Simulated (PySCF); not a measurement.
# How long does PBE0 take for C7H5Cl?

C7H5Cl (SMILES C#CC(Cl)=CC#CC) has 13 atoms, and is taken here as neutral and with spin multiplicity 1. An NMR calculation at the PBE0/pcSseg-1 level (168 basis functions) took 24 s in PySCF, on 1 thread of an Arm Neoverse V2.

Neighbour distances: C–Cl 1.74 Å, C–C 1.20 to 1.44 Å, C–H 1.05 to 1.09 Å. NMR calculations, computed with PySCF 2.14.0 (with in-house routines). Settings: pcSseg-1 (168 functions); density fitting. Each run used 1 thread of an Arm Neoverse V2.

| Method | Mean C shielding (ppm) | Mean H shielding (ppm) | HOMO–LUMO gap (eV) | Wall time | Notes |
| --- | --- | --- | --- | --- | --- |
| B97-D | 93.5 | 28.43 | 3.18 | 15 s | continuum solvent, benzene |
| CAM-B3LYP | 92.7 | 28.56 | 7.16 | 19 s |  |
| PBE0 | 95.0 | 28.42 | 4.92 | 24 s | also field gradients, a triplet excitation and fields on a grid |

No ratio to B97-D is drawn for CAM-B3LYP or PBE0, since the runs differ in settings.

Each time is the wall time of a single run on a host shared with other jobs, which makes it rough. The results hold for the settings shown, and need not be converged.
